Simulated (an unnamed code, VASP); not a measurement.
# InSb at 5 levels of theory: results, times and hardware

The system is a crystal of composition InSb. A relaxation of cell and atoms at the HSE06 level (2 atoms, 4×4×4 k mesh) took 4.3 min in VASP, with 4 MPI ranks on an Intel Xeon Platinum 8375C (Ice Lake).

Starting cell: 2 atoms, space group F-43m, edges of 4.581 Å, angles of 60°, 33.98 Å³ per atom. Relaxations of cell and atoms, computed with VASP 6.6.1. Settings: no spin polarisation.

| Method | Basis | k mesh | Relaxed volume (Å³/atom) | Gap (eV) | Wall time | Hardware | Notes |
| --- | --- | --- | --- | --- | --- | --- | --- |
| LDA | PAW (In_d, Sb), 600 eV | 10×10×10 | 33.62 | none | 45 s | 1 MPI rank, Intel Xeon 6975P-C (Granite Rapids) |  |
| PBE | PAW (In_d, Sb), 600 eV | 10×10×10 | 36.49 | none | 54 s | 1 MPI rank, Intel Xeon 6975P-C (Granite Rapids) |  |
| r²SCAN | PAW (In_d, Sb), 600 eV | 10×10×10 | 35.23 | 0.02 | 5.7 min | 1 MPI rank, Intel Xeon 6975P-C (Granite Rapids) |  |
| HSE06 | PAW (In_d, Sb), 520 eV | 4×4×4 | 34.81 | 0.42 | 4.3 min | 4 MPI ranks, Intel Xeon Platinum 8375C (Ice Lake) | PRECFOCK = Fast |

No ratio to PBE is drawn for r²SCAN or HSE06, because of different hardware or settings or possibly different numbers of steps. The cell relaxes to 35.23 Å³ per atom with r²SCAN, against 36.49 with PBE. The time of HSE06 includes a first step with PBE, which took 4.7 s.

Another cell: 2 atoms, space group F-43m, edges of 4.638 Å, angles of 60°, 35.27 Å³ per atom. Single points with forces and stress, run with the unnamed code. Settings: no spin polarisation.

| Method | Basis | k mesh | Gap (eV) | Pressure (GPa) | Hardware | Notes |
| --- | --- | --- | --- | --- | --- | --- |
| PBEsol | PAW, 420 eV | 4×4×4 | none | −0.3 | 4 threads, AMD EPYC 9R45 (Zen 5) |  |
| r²SCAN | PAW, 500 eV | 6×6×6 | 0.01 | 0.0 | 4 threads, Intel Xeon 6975P-C (Granite Rapids) | also bands on a path |
| HSE06 | PAW, 420 eV | 4×4×4 | 0.30 | −0.1 | 4 threads, AMD EPYC 9R45 (Zen 5) |  |
| HSE06 | PAW, 420 eV | 4×4×4 | 0.30 | −0.1 | 1 × NVIDIA H100 + 2 threads, AMD EPYC 7R13 (Zen 3) | also bands on a path and fields on a grid |

No ratio to PBEsol is drawn for r²SCAN, HSE06 (CPU) or HSE06 (GPU), because of different hardware or settings or a very short run. HSE06 (CPU) gives a gap of 0.30 eV where PBEsol gives none.

Each step of the HSE06 (VASP) run was launched with `mpirun -np 4 vasp_std > vasp.out`.

Times are wall-clock times, each measured once on a host shared with other jobs, which makes it rough. Gaps are read on the k mesh, which can miss the band edges. The results hold for the settings shown, and need not be converged.
